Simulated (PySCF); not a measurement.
# What revPBE and PBE0 cost for C8H13F

C8H13F (SMILES FC1CC2CCCC2C1) has 22 atoms, and is taken here as neutral and with spin multiplicity 1. An NMR calculation at the PBE0/pcSseg-1 level (218 basis functions) finished in 39 s in PySCF, on 1 thread of an Arm Neoverse V1. Every run below took under a minute.

Neighbour distances: C–F 1.38 Å, C–C 1.52 to 1.55 Å, C–H 1.09 to 1.10 Å. NMR calculations, run with PySCF 2.14.0 (with in-house routines). Settings: density fitting. Hardware for each run: 1 thread of an Arm Neoverse V1.
- revPBE (cc-pVDZ, 191 functions): 59 s; mean C shielding 145.6 ppm, mean H shielding 29.53 ppm, HOMO–LUMO gap 7.46 eV
- PBE0 (pcSseg-1, 218 functions): 39 s; mean C shielding 137.9 ppm, mean H shielding 29.53 ppm, HOMO–LUMO gap 9.61 eV

No ratio is drawn from the two times, since the runs differ in settings.

Times are wall-clock times, each measured once on a shared host, where other jobs can slow it. The results hold for the settings shown, and need not be converged.
